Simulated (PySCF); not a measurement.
# C5H8O3: results and run times by method

C5H8O3 (SMILES COC(=O)C=C(C)O) has 16 atoms, and is taken here as neutral and with spin multiplicity 1. An NMR calculation at the PBE0/pcSseg-1 level (176 basis functions) took 20 s in PySCF, on 1 thread of an Arm Neoverse V1.

Neighbour distances: C–O 1.23 to 1.42 Å, C–C 1.36 to 1.49 Å, O–H 0.99 Å, C–H 1.07 to 1.09 Å. NMR calculations, run with PySCF 2.14.0 (with in-house routines). Settings: pcSseg-1 (176 functions); density fitting. Hardware for each run: 1 thread of an Arm Neoverse V1.

| Method | Mean C shielding (ppm) | Mean H shielding (ppm) | HOMO–LUMO gap (eV) | Wall time |
| --- | --- | --- | --- | --- |
| BHandHLYP | 77.5 | 27.45 | 8.36 | 23 s |
| PBE0 | 79.8 | 27.28 | 6.22 | 20 s |

Each time is the wall time of a single run on a shared host, where other jobs can slow it. The results hold for the settings shown, and need not be converged.
